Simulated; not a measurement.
# B18: results and run times by method

B18 has 18 atoms, and is taken here with a charge of +1 and with spin multiplicity 2. A run at the PBE0-D4/def2-SVP level (252 basis functions) took 36 s, on 4 threads of an Arm Neoverse V2. Every run below took under a minute.

Neighbour distances: B–B 1.55 to 1.86 Å. Single points, run with an electronic-structure code. Settings: def2-SVP (252 functions); unrestricted; no search from other starts. Hardware for each run: 4 threads of an Arm Neoverse V2.

| Method | Energy (hartree) | Wall time | Notes |
| --- | --- | --- | --- |
| PBE-D4 | −445.78211 | 14 s | started from an earlier run |
| PBE0-D4 | −445.82880 | 36 s |  |

No ratio is drawn from the two times, since the runs differ in settings.

The PBE0-D4 run was launched with `dft run in.yaml --threads 4 --pin off --events-out ev --progress --plain --max-ram 6963MiB`.

Each time is the wall time of a single run on a host shared with other jobs, which makes it rough. The program was a development build of December 2026, and later builds may differ in speed. The results hold for the settings shown, and need not be converged.
